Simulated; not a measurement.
The cost of calculations on ZnSi2N2H8

ZnSi2N2H8 (SMILES [NH2][Zn][N]([SiH3])[SiH3]) has 13 atoms, and is taken here as neutral and with spin multiplicity 3, which need not be its ground state. A run at the B2GP-PLYP/x2c-TZVPPall level (322 basis functions) took 96 s, on 4 threads of an Arm Neoverse V1.

Neighbour distances: Zn–N 1.81 to 1.83 Å, Si–N 1.72 Å, Si–H 1.49 Å, N–H 1.01 Å. Single points with forces, computed with an electronic-structure code. Each one ran with 4 threads of an Arm Neoverse V1.

Method     Basis                         Energy (hartree)  Dipole (D)  Wall time  Notes
ωB97X      6-31G* (114 functions)        −2472.20274       5.15        29 s       restricted open-shell
B2GP-PLYP  x2c-TZVPPall (322 functions)  −2489.70993       –           96 s       17 frozen orbitals; unrestricted

No cost ratio is given, since the runs differ in settings.

Another geometry was used too. Neighbour distances: Zn–N 2.08 to 2.13 Å, Si–N 1.72 Å, Si–H 1.46 to 1.47 Å, N–H 1.01 Å. Single point, computed with an electronic-structure code. Settings: def2-SVP (135 functions); unrestricted; no search from other starts. r²SCAN-D4 took 8.1 s on 2 threads of an Arm Neoverse V2. Result: energy −2471.98938 hartree.

The B2GP-PLYP/x2c-TZVPPall run was launched with:
    dft run in.yaml --threads 4 --pin off --events-out ev --progress --plain --max-ram 11315MiB

Times are wall-clock times, each measured once on a shared host, where other jobs can slow it. The program was a development build of December 2026, and later builds may differ in speed. Unless noted, its times include a search for a lower state from other starts. Results belong to these settings; their convergence is not shown here.
